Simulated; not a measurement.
# ReAu6: results and run times by method

ReAu6 has 7 atoms, and is taken here with a charge of −1 and with spin multiplicity 1. A run at the RPA@PBE/def2-TZVPD level (301 basis functions) needed 2.2 min, on 4 threads of an Arm Neoverse V2, building on an earlier run.

Neighbour distances: Au–Au 2.74 to 3.32 Å, Re–Au 2.56 to 2.81 Å. Single points, computed with an electronic-structure code. Settings: def2-TZVPD (301 functions); no search from other starts; core potential; started from an earlier run. Each one ran with 4 threads of an Arm Neoverse V2.

| Method | Energy (hartree) | Correlation energy (hartree) | HOMO–LUMO gap (eV) | Wall time | Notes |
| --- | --- | --- | --- | --- | --- |
| PBE-D4 | −893.30782 | – | 0.12 | 12 s | also forces |
| r²SCAN-D4 | −893.36537 | – | 0.50 | 24 s |  |
| PBE0-D4 | −892.91512 | – | 2.23 | 24 s |  |
| r²SCAN0-D4 | −892.89538 | – | 2.48 | 49 s |  |
| PBE-QIDH | −891.65313 | – | – | 52 s | no frozen orbitals |
| MP2 | −889.60099 | −3.25953 | – | 32 s | no frozen orbitals |
| RPA@PBE | −890.19242 | −4.06479 | – | 2.2 min | no frozen orbitals |

No ratio to PBE-D4 is drawn for the higher levels, since the runs differ in settings.

The RPA@PBE run was launched with `dft run in.yaml --threads 4 --pin off --events-out ev --progress --plain --max-ram 4787MiB`.

Times are wall-clock times, each measured once on a shared host, where other jobs can slow it. The times of the program are those of a development build of December 2026. Results belong to these settings; their convergence is not shown here.
